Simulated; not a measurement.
# BSiNH4S: results and run times by method

BSiNH4S has 8 atoms, and is taken here as neutral and with spin multiplicity 1. A run at the CCSD(T)/def2-TZVPP level (202 basis functions) finished in 69 s, on 2 threads of an Arm Neoverse V2. Every run below took under five minutes.

Neighbour distances include: N–S 1.73 Å, B–S 1.69 Å, B–Si 1.82 Å, Si–H 1.48 Å. Single points, run with an electronic-structure code. Settings: def2-TZVPP (202 functions). Hardware for each run: 2 threads of an Arm Neoverse V2.

| Method | Energy (hartree) | Correlation energy (hartree) | HOMO–LUMO gap (eV) | Wall time | Notes |
| --- | --- | --- | --- | --- | --- |
| PBE-D4 | −769.25390 | – | – | 2.3 s |  |
| r²SCAN-D4 | −769.56997 | – | – | 5.5 s |  |
| B3LYP-D4 | −769.72523 | – | – | 3.0 s |  |
| PBE0-D4 | −769.31269 | – | 4.02 | 3.5 s |  |
| ωB97M-V | −769.58431 | – | – | 11 s |  |
| CCSD(T) | −768.56843 | −0.68143 | – | 69 s | 12 frozen orbitals |

On like hardware and at like settings, r²SCAN-D4 took about 2.4 times as long as PBE-D4, ωB97M-V about 4.8 times and CCSD(T) about 30 times.

The CCSD(T) run was launched with `dft run in.yaml --threads 2 --pin off --events-out ev --progress --plain --max-ram 4352MiB`.

Times are wall-clock times, each measured once on a host shared with other jobs, which makes it rough. The program was a development build of December 2026, and later builds may differ in speed. Unless noted, its times include a search for a lower state from other starts. The results hold for the settings shown, and need not be converged.
